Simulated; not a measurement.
# Ti2Cu at 2 levels of theory: results, times and hardware

The system is a crystal of composition Ti2Cu. A relaxation of cell and atoms at the r²SCAN level (3 atoms, 22×22×22 k mesh) finished in 3.7 min, on 4 threads of an Intel Xeon at 2.5 GHz (Skylake/Cascade Lake). Every run below took under five minutes.

Starting cell: 3 atoms, space group I4/mmm, edges of 5.712 Å, angles of 150.3°, 150.3° and 42.5°, 15.22 Å³ per atom. Relaxations of cell and atoms, run with an electronic-structure code. Settings: a 22×22×22 k mesh; no spin polarisation.
- PBE (plane waves to 420 eV with PAW): 3.4 min on 1 thread of an Arm Neoverse V1; relaxed volume 15.48 Å³/atom, no gap
- r²SCAN (plane waves to 500 eV with PAW): 3.7 min on 4 threads of an Intel Xeon at 2.5 GHz (Skylake/Cascade Lake); relaxed volume 15.20 Å³/atom, no gap

No ratio is drawn from the two times, since the runs differ in hardware and settings.

The r²SCAN run was launched with `dft run input.yaml --threads 4 --pin off --max-ram 8192MiB --backend cpu --events-out ev --progress --plain --runs-dir out`.

Times are wall-clock times, each measured once on a shared host, where other jobs can slow it. The times of the program are those of a development build of December 2026. Results belong to these settings; their convergence is not shown here.
